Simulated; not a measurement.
# How long does HSE06 take for Al49O71?

The system is a supercell of composition Al49O71. A run at the HSE06 level (120 atoms, 1×1×1 shifted k mesh) needed 43 s, on one NVIDIA GB200 GPU and 8 threads of an Arm Neoverse V2. Every run below took under a minute.

Cell: 120 atoms, edges of 9.548, 9.548 and 13.014 Å, angles of 90°, 90° and 120°, 8.56 Å³ per atom. Single point with forces, populations and analysis of states, run with an electronic-structure code. Settings: plane waves to 420 eV with PAW; a 1×1×1 shifted k mesh; spin-polarised; symmetry off. HSE06 took 43 s on one NVIDIA GB200 GPU and 8 threads of an Arm Neoverse V2. Result: gap 1.98 eV, largest force 0.226 eV/Å, net moment 1.00 μB.

Starting cell: 120 atoms, edges of 9.548, 9.548 and 13.014 Å, angles of 90°, 90° and 120°, 8.56 Å³ per atom. Its atoms' positions may differ from those above. Relaxation of the atoms, run with an electronic-structure code. Further output: populations. Settings: plane waves to 420 eV with PAW; a 1×1×1 shifted k mesh; spin-polarised; symmetry off. PBEsol took 15 s on one NVIDIA GB200 GPU and 8 threads of an Arm Neoverse V2. Result: gap 0.76 eV, net moment 1.00 μB.

The HSE06 run was launched with `dft run in.yaml --threads 8 --pin off --max-ram 118750MiB --runs-dir r --events-out ev --progress --plain --backend cuda --devices 0, --max-vram 170GiB`.

Times are wall-clock times, each measured once on a host shared with other jobs, which makes it rough. Other jobs may have used the GPU too. The program was a development build of December 2026, and later builds may differ in speed. With spin, its times can include a search for a lower state. Gaps lie between the cell's highest filled and lowest empty level on the k mesh. The 1×1×1 mesh is coarse, and a denser one would cost more. Some runs may not have reached the lowest state. The results hold for the settings shown, and need not be converged.
